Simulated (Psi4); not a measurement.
# The cost of calculations on CHBrF

CHBrF (SMILES F[CH]Br) has 4 atoms, and is taken here as neutral and with spin multiplicity 4, which need not be its ground state. A run at the MP3/aug-cc-pVDZ level (91 basis functions) needed 18 s in Psi4, on 1 thread of an Intel Xeon 6975P-C (Granite Rapids). Every run below took under five minutes.

Neighbour distances: C–Br 1.86 Å, C–F 1.32 Å, C–H 1.09 Å. Single points, run with Psi4 1.11. Settings: aug-cc-pVDZ (91 functions); unrestricted. Each one ran with 1 thread of an Intel Xeon 6975P-C (Granite Rapids).
- ωB97X-V: 68 s; energy −2712.09558 hartree, dipole 0.81 D
- DSD-PBEP86 (11 frozen orbitals; density fitting for correlation): 18 s; energy −2711.23442 hartree
- MP3 (11 frozen orbitals): 18 s; energy −2710.46624 hartree, correlation energy −0.45689 hartree

No ratio to ωB97X-V is drawn for DSD-PBEP86 or MP3, since the runs differ in settings.

The MP3 run was launched with `python chbrf.py`.

Times are wall-clock times, each measured once on a host shared with other jobs, which makes it rough. The results hold for the settings shown, and need not be converged.
